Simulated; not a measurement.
# What HF and r²SCAN cost for NaSiH2F

NaSiH2F (SMILES [F][Na-][SiH2+]) has 5 atoms, and is taken here as neutral and with spin multiplicity 1. A run at the r²SCAN-D4/def2-SVP level (57 basis functions) needed 1.2 s, on 2 threads of an Arm Neoverse V2. Every run below took under ten seconds.

Neighbour distances: Na–Si 2.82 Å, Na–F 1.76 Å, Si–H 1.47 to 1.48 Å. Single points, run with an electronic-structure code. Each one ran with 2 threads of an Arm Neoverse V2.

| Method | Basis | Energy (hartree) | Wall time | Notes |
| --- | --- | --- | --- | --- |
| r²SCAN-D4 | def2-SVP (57 functions) | −552.43611 | 1.2 s | no search from other starts |
| HF | STO-3G (25 functions) | −544.51867 | 0.06 s |  |

No cost ratio is given, since the runs differ in settings.

The r²SCAN-D4/def2-SVP run was launched with `dft run input.yaml --threads 2 --pin off --max-ram 4350MiB --events-out events.jsonl --progress --plain --runs-dir runs`.

Each time is the wall time of a single run on a host shared with other jobs, which makes it rough. The program was a development build of December 2026, and later builds may differ in speed. Unless noted, its times include a search for a lower state from other starts. The results hold for the settings shown, and need not be converged.
